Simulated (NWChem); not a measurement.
# C2H6SiTe at 3 levels of theory: results, times and hardware

C2H6SiTe (SMILES C=C[Te][SiH3]) has 10 atoms, and is taken here as neutral and with spin multiplicity 1. A run at the MP2/def2-SVP level (102 basis functions) needed 1.9 min in NWChem, on 1 thread of an Intel Xeon Platinum 8375C (Ice Lake). Every run below took under five minutes.

Neighbour distances include: Si–Te 2.49 Å, C–Te 2.10 Å, C–C 1.32 Å, Si–H 1.48 to 1.49 Å. Single points with forces, run with NWChem 7.3.0. Settings: def2-SVP (102 functions); core potential. Hardware for each run: 1 thread of an Intel Xeon Platinum 8375C (Ice Lake).
- HF: 55 s; energy −634.98026 hartree, HOMO–LUMO gap 11.05 eV, dipole 1.01 D
- PBE0: 62 s; energy −636.94114 hartree, HOMO–LUMO gap 5.57 eV, dipole 0.81 D
- MP2 (11 frozen orbitals): 1.9 min; energy −635.46974 hartree, correlation energy −0.48948 hartree

No ratio to HF is drawn for PBE0 or MP2, since the runs differ in settings.

The MP2 run was launched with `nwchem input.nw > input.out`.

Each time is the wall time of a single run on a host shared with other jobs, which makes it rough. The results hold for the settings shown, and need not be converged.
